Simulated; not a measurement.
# Timings for CH7ClSi2: PBEsol and PBE0

CH7ClSi2 has 11 atoms, and is taken here with a charge of +1 and with spin multiplicity 2. A run at the PBE0/def2-TZVPP level (255 basis functions) finished in 15 s, on 4 threads of an Arm Neoverse V1. Every run below took under a minute.

Neighbour distances: C–Cl 1.80 Å, Si–C 1.88 Å, Si–H 1.48 to 1.49 Å, C–H 1.09 Å. Single points, run with an electronic-structure code. Settings: unrestricted. Each one ran with 4 threads of an Arm Neoverse V1.
- PBEsol-D3(BJ)-ATM (STO-3G, 39 functions): 1.9 s; energy −1066.46843 hartree
- PBE0 (def2-TZVPP, 255 functions): 15 s; energy −1080.71693 hartree

No ratio is drawn from the two times, since the runs differ in settings.

The PBE0/def2-TZVPP run was launched with `dft run in.yaml --threads 4 --pin off --events-out ev --progress --plain --max-ram 10444MiB`.

Times are wall-clock times, each measured once on a host shared with other jobs, which makes it rough. The times of the program are those of a development build of December 2026. Unless noted, its times include a search for a lower state from other starts. Results belong to these settings; their convergence is not shown here.
